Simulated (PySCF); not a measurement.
C3H11AsBN at 2 levels of theory: results, times and hardware

C3H11AsBN (SMILES CNB(C)[AsH]C) has 17 atoms, and is taken here as neutral and with spin multiplicity 1. An NMR calculation at the PBE0/pcSseg-1 level (181 basis functions) took 30 s in PySCF, on 1 thread of an Arm Neoverse V2.

Neighbour distances include: C–As 1.99 Å, B–As 2.05 Å, C–N 1.44 Å, B–N 1.38 Å. NMR calculations with field gradients, computed with PySCF 2.14.0 (with in-house routines). Settings: pcSseg-1 (181 functions); density fitting. Hardware for each run: 1 thread of an Arm Neoverse V2.

Method   Mean C shielding (ppm)  Mean H shielding (ppm)  HOMO–LUMO gap (eV)  Wall time  Notes
LC-ωPBE  175.8                   29.93                   11.34               40 s
PBE0     170.3                   29.79                   6.52                30 s       also fields on a grid

No cost ratio is given, since the runs differ in settings.

Times are wall-clock times, each measured once on a host shared with other jobs, which makes it rough. Results belong to these settings; their convergence is not shown here.
